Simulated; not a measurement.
Timings for CH2AlGeO: r²SCAN, CCSD(T) and more

CH2AlGeO (SMILES [CH2]1[Al]2[O][Ge]12) has 6 atoms, and is taken here as neutral and with spin multiplicity 2. A run at the CCSD(T)/def2-SVP level (88 basis functions) took 9.6 s, on 2 threads of an Intel Xeon 6975P-C (Granite Rapids).

Neighbour distances include: Al–Ge 2.69 Å, Ge–O 1.81 Å, Ge–C 2.03 Å, Al–O 1.78 Å. Single points, computed with an electronic-structure code. Settings: unrestricted. Hardware for each run: 2 threads of an Intel Xeon 6975P-C (Granite Rapids).

Method   Basis                       Energy (hartree)  Correlation energy (hartree)  Dipole (D)  Wall time  Notes
PBE0     def2-TZVPD (192 functions)  −2433.53575       –                             1.74        7.2 s      also forces
MP2      def2-TZVPP (180 functions)  −2431.94390       −0.68985                      –           6.0 s      16 frozen orbitals
CCSD(T)  def2-SVP (88 functions)     −2431.37382       −0.61297                      –           9.6 s      16 frozen orbitals

No ratio to PBE0/def2-TZVPD is drawn for MP2/def2-TZVPP or CCSD(T)/def2-SVP, since the runs differ in settings.

Another geometry was used too. Neighbour distances include: Al–Ge 2.73 Å, Ge–O 1.81 Å, Ge–C 2.07 Å, Al–O 1.72 Å. Single point, computed with an electronic-structure code. Settings: def2-SVP (88 functions); unrestricted; no search from other starts. r²SCAN-D4 took 1.4 s on 2 threads of an Intel Xeon 6975P-C (Granite Rapids). Result: energy −2433.45917 hartree.

The CCSD(T)/def2-SVP run was launched with:
    dft run input.yaml --threads 2 --pin off --max-ram 4350MiB --events-out events.jsonl --progress --plain --runs-dir runs

Times are wall-clock times, each measured once on a shared host, where other jobs can slow it. The times of the program are those of a development build of December 2026. Unless noted, its times include a search for a lower state from other starts. Results belong to these settings; their convergence is not shown here.
